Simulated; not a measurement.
# How long does CCSD(T) take for AlSiH3OClF?

AlSiH3OClF (SMILES F[SiH2][O][AlH][Cl]) has 8 atoms, and is taken here as neutral and with spin multiplicity 1. A run at the CCSD(T)/def2-SVP level (97 basis functions) took 21 s, on 1 thread of an AMD EPYC (Zen 3).

Neighbour distances include: Al–Cl 2.09 Å, Si–F 1.62 Å, Si–O 1.64 Å, Al–O 1.69 Å. Single points, computed with an electronic-structure code. Each one ran with 1 thread of an AMD EPYC (Zen 3).
- PBE0 (def2-TZVPD, 239 functions; also forces): 34 s; energy −1168.77838 hartree, HOMO–LUMO gap 7.95 eV, dipole 2.07 D
- MP2 (def2-TZVPP, 230 functions; 17 frozen orbitals): 20 s; energy −1167.63770 hartree, correlation energy −0.86321 hartree
- CCSD(T) (def2-SVP, 97 functions; 17 frozen orbitals): 21 s; energy −1166.89497 hartree, correlation energy −0.70174 hartree

No ratio to PBE0/def2-TZVPD is drawn for MP2/def2-TZVPP or CCSD(T)/def2-SVP, since the runs differ in settings.

Another geometry was used too. Neighbour distances include: Al–Cl 2.02 Å, Si–F 1.60 Å, Si–O 1.62 Å, Al–O 1.68 Å. Single point, run with an electronic-structure code. Settings: def2-SVP (97 functions); no search from other starts. r²SCAN-D4 took 6.9 s on 1 thread of an AMD EPYC (Zen 3). Result: energy −1168.60440 hartree, HOMO–LUMO gap 6.77 eV.

The CCSD(T)/def2-SVP run was launched with `dft run input.yaml --threads 1 --pin off --max-ram 2610MiB --events-out events.jsonl --progress --plain --runs-dir runs`.

Each time is the wall time of a single run on a shared host, where other jobs can slow it. The program was a development build of December 2026, and later builds may differ in speed. Unless noted, its times include a search for a lower state from other starts. The results hold for the settings shown, and need not be converged.
